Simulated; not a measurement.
# The cost of calculations on B4

B4 has 4 atoms, and is taken here as neutral and with spin multiplicity 1. A run at the CCSD(T)/def2-TZVPP level (124 basis functions) finished in 2.4 s, on 4 threads of an Arm Neoverse V2, building on an earlier run. Every run below took under ten seconds.

Neighbour distances: B–B 1.52 to 1.69 Å. Single points, computed with an electronic-structure code. Settings: no search from other starts; started from an earlier run. Hardware for each run: 4 threads of an Arm Neoverse V2.
- PBE-D4 (def2-TZVP, 124 functions; also forces): 0.50 s; energy −98.92782 hartree, HOMO–LUMO gap 1.03 eV, dipole 0.11 D
- revPBE-D4 (def2-TZVP, 124 functions): 0.45 s; energy −99.07802 hartree, HOMO–LUMO gap 1.04 eV
- r²SCAN-D4 (def2-TZVP, 124 functions): 0.90 s; energy −99.00660 hartree, HOMO–LUMO gap 1.17 eV
- PBE0-D4 (def2-TZVP, 124 functions): 0.45 s; energy −98.92418 hartree, HOMO–LUMO gap 2.43 eV
- ωB97X-V (def2-TZVP, 124 functions): 1.4 s; energy −99.02649 hartree, HOMO–LUMO gap 6.35 eV
- CCSD(T) (def2-TZVPP, 124 functions; 4 frozen orbitals): 2.4 s; energy −98.80947 hartree, correlation energy −0.42483 hartree

No ratio to PBE-D4/def2-TZVP is drawn for the higher levels, since the runs differ in settings. The T1 diagnostic reaches 0.068, so coupled cluster is less dependable here than usual.

The CCSD(T)/def2-TZVPP run was launched with `dft run in.yaml --threads 4 --pin off --events-out ev --progress --plain --max-ram 3916MiB`.

Each time is the wall time of a single run on a shared host, where other jobs can slow it. The program was a development build of December 2026, and later builds may differ in speed. The results hold for the settings shown, and need not be converged.
